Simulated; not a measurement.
LiGeH3 at 6 levels of theory: results, times and hardware

LiGeH3 (SMILES [Li][GeH3]) has 5 atoms, and is taken here as neutral and with spin multiplicity 1. A run at the CCSD(T)/def2-TZVPP level (109 basis functions) took 14 s, on 2 threads of an AMD EPYC 7571.

Neighbour distances: Li–Ge 2.46 Å, Ge–H 1.56 Å. Single points, run with an electronic-structure code. Settings: def2-TZVPP (109 functions). Each run used 2 threads of an AMD EPYC 7571.

Method     Energy (hartree)  Correlation energy (hartree)  HOMO–LUMO gap (eV)  Wall time  Notes
PBE-D4     −2085.96483       –                             –                   2.9 s
r²SCAN-D4  −2086.29486       –                             –                   5.5 s
B3LYP-D4   −2086.37494       –                             –                   3.2 s
PBE0-D4    −2086.02686       –                             4.13                2.7 s
ωB97M-V    −2086.17301       –                             –                   11 s
CCSD(T)    −2084.89174       −0.34569                      –                   14 s       9 frozen orbitals

At the same numerical settings on the same kind of machine, r²SCAN-D4 took about 1.9 times as long as PBE-D4, ωB97M-V about 3.8 times and CCSD(T) about 4.9 times.

The CCSD(T) run was launched with:
    dft run in.yaml --threads 2 --pin off --events-out ev --progress --plain --max-ram 4352MiB

Times are wall-clock times, each measured once on a host shared with other jobs, which makes it rough. The times of the program are those of a development build of December 2026. Unless noted, its times include a search for a lower state from other starts. The results hold for the settings shown, and need not be converged.
